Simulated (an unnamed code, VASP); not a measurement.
# The cost of calculations on Zn10Al6N6O10

The system is an interface cell of composition Zn10Al6N6O10. A run at the HSE06 level (32 atoms, 3×4×1 k mesh) took 25 s in the unnamed code, on one NVIDIA H100 GPU and 4 threads of an AMD EPYC 7R13 (Zen 3).

Cell: 32 atoms, edges of 4.984, 3.114 and 22.667 Å, angles of 90°. Single points with forces, populations and analysis of states, computed with the unnamed code. Settings: a 3×4×1 k mesh; no spin polarisation. Each run used one NVIDIA H100 GPU and 4 threads of an AMD EPYC 7R13 (Zen 3).

| Method | Basis | Gap (eV) | Largest force (eV/Å) | Wall time |
| --- | --- | --- | --- | --- |
| r²SCAN | PAW, 500 eV | 1.68 | 0.172 | 5.4 s |
| HSE06 | PAW, 420 eV | 2.57 | 0.221 | 25 s |

No ratio is drawn from the two times, since the runs differ in settings.

Another structure of this composition: 32 atoms, edges of 4.984, 3.114 and 22.453 Å, angles of 90°. Single point with forces and stress, computed with VASP 6.6.1. Settings: plane waves to 520 eV with PAW (Al, N, O, Zn); a 4×6×1 k mesh; no spin polarisation. PBEsol result: gap 1.24 eV, largest force 2.248 eV/Å.

The forces show that the atoms are well away from equilibrium.

The HSE06 run was launched with `dft run in.yaml --threads 4 --pin off --max-ram 42750MiB --runs-dir r --events-out ev --progress --plain --backend cuda --devices 0, --max-vram 37GiB`.

Times are wall-clock times, each measured once on a shared host, where other jobs can slow it. Other jobs may have used the GPU too. The unnamed code was a development build of December 2026, and later builds may differ in speed. Gaps lie between the cell's highest filled and lowest empty level on the k mesh. Results belong to these settings; their convergence is not shown here.
